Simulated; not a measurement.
How long does CCSD(T) take for Al2H2OF?

Al2H2OF has 6 atoms, and is taken here with a charge of −1 and with spin multiplicity 1. A run at the CCSD(T)/def2-TZVPPD level (210 basis functions) finished in 71 s, on 2 threads of an Arm Neoverse V2.

Neighbour distances: Al–F 1.71 Å, Al–O 1.65 to 1.77 Å, Al–H 1.63 Å. Single points, run with an electronic-structure code. Settings: def2-TZVPPD (210 functions). Each one ran with 2 threads of an Arm Neoverse V2.

Method     Energy (hartree)  Correlation energy (hartree)  HOMO–LUMO gap (eV)  Wall time  Notes
PBE-D4     −661.00752        –                             –                   2.5 s
r²SCAN-D4  −661.32368        –                             –                   6.0 s
B3LYP-D4   −661.51904        –                             –                   3.6 s
PBE0-D4    −661.04852        –                             4.98                3.7 s
ωB97M-V    −661.38266        –                             –                   12 s
CCSD(T)    −660.31547        −0.69909                      –                   71 s       12 frozen orbitals

With matching settings and hardware, r²SCAN-D4 took about 2.4 times as long as PBE-D4, ωB97M-V about 4.9 times and CCSD(T) about 29 times.

The CCSD(T) run was launched with:
    dft run in.yaml --threads 2 --pin off --events-out ev --progress --plain --max-ram 4352MiB

Times are wall-clock times, each measured once on a host shared with other jobs, which makes it rough. The program was a development build of December 2026, and later builds may differ in speed. Unless noted, its times include a search for a lower state from other starts. Results belong to these settings; their convergence is not shown here.
